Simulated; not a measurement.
# GeSiH4SF2: results and run times by method

GeSiH4SF2 (SMILES F[Si](F)(S)[GeH3]) has 9 atoms, and is taken here as neutral and with spin multiplicity 1. A run at the CCSD(T)/def2-TZVPP level (250 basis functions) needed 4.1 min, on 4 threads of an Arm Neoverse V2. Every run below took under five minutes.

Neighbour distances include: Ge–Si 2.37 Å, Si–S 2.12 Å, Si–F 1.59 Å, Ge–H 1.53 to 1.54 Å. Single points, run with an electronic-structure code. Each run used 4 threads of an Arm Neoverse V2.

| Method | Basis | Energy (hartree) | Correlation energy (hartree) | HOMO–LUMO gap (eV) | Dipole (D) | Wall time | Notes |
| --- | --- | --- | --- | --- | --- | --- | --- |
| LDA | def2-TZVPP (250 functions) | −2960.08654 | – | 5.44 | – | 1.4 s |  |
| BLYP-D4 | def2-TZVPP (250 functions) | −2967.10887 | – | 5.49 | – | 2.3 s |  |
| B97M-V | def2-TZVPP (250 functions) | −2966.43243 | – | 6.08 | – | 11 s |  |
| r²SCAN-D4 | def2-TZVPP (250 functions) | −2966.92465 | – | 6.05 | 1.93 | 6.0 s | also forces |
| CAM-B3LYP-D4 | def2-TZVPP (250 functions) | −2967.16544 | – | 9.98 | – | 4.4 s |  |
| HSE06-D4 | def2-TZVPP (250 functions) | −2966.33375 | – | 6.81 | – | 4.0 s |  |
| PBE0-D4 | def2-TZVPP (250 functions) | −2966.35584 | – | 7.58 | – | 4.4 s |  |
| B2PLYP | def2-TZVPP (250 functions) | −2966.34240 | – | – | – | 6.5 s | 21 frozen orbitals |
| MP2 | def2-QZVPP (463 functions) | −2964.78923 | −1.39104 | – | – | 23 s | 21 frozen orbitals |
| RPA@PBE | def2-TZVPP (250 functions) | −2964.90715 | −1.66709 | – | – | 4.8 s | 21 frozen orbitals |
| CCSD(T) | def2-TZVPP (250 functions) | −2964.45078 | −1.12521 | – | – | 4.1 min | 21 frozen orbitals |

On like hardware and at like settings, B2PLYP/def2-TZVPP took about 4.8 times as long as LDA/def2-TZVPP, RPA@PBE/def2-TZVPP about 3.6 times and CCSD(T)/def2-TZVPP about 180 times. No ratio to LDA/def2-TZVPP is drawn for r²SCAN-D4/def2-TZVPP or MP2/def2-QZVPP, since the runs differ in settings.

The CCSD(T)/def2-TZVPP run was launched with `dft run in.yaml --threads 4 --pin off --events-out ev --progress --plain --max-ram 10444MiB`.

Each time is the wall time of a single run on a shared host, where other jobs can slow it. The program was a development build of December 2026, and later builds may differ in speed. Unless noted, its times include a search for a lower state from other starts. Results belong to these settings; their convergence is not shown here.
